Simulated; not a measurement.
# The cost of calculations on CH6O4Ti

CH6O4Ti (SMILES C[O][Ti]([OH])([OH])[OH]) has 12 atoms, and is taken here as neutral and with spin multiplicity 3, which need not be its ground state. A run at the PBE0/def2-SVPD level (194 basis functions) took 67 s, on 2 threads of an Arm Neoverse V2. Every run below took under five minutes.

Neighbour distances: Ti–O 1.77 to 1.79 Å, C–O 1.38 Å, O–H 0.96 Å, C–H 1.10 to 1.11 Å. Single point, run with an electronic-structure code. Settings: def2-SVPD (194 functions); unrestricted. PBE0 took 67 s on 2 threads of an Arm Neoverse V2. Result: energy −1191.19073 hartree.

Another geometry was used too. Neighbour distances: Ti–O 1.78 to 1.81 Å, C–O 1.39 Å, O–H 0.96 to 0.97 Å, C–H 1.11 Å. Single point, computed with an electronic-structure code. Settings: def2-SVP (131 functions); unrestricted; no search from other starts. r²SCAN-D4 took 13 s on 2 threads of an Arm Neoverse V2. Result: energy −1191.54537 hartree.

The PBE0/def2-SVPD run was launched with `dft run input.yaml --threads 2 --pin off --max-ram 6090MiB --events-out events.jsonl --progress --plain --runs-dir runs`.

Each time is the wall time of a single run on a shared host, where other jobs can slow it. The times of the program are those of a development build of December 2026. Unless noted, its times include a search for a lower state from other starts. Results belong to these settings; their convergence is not shown here.
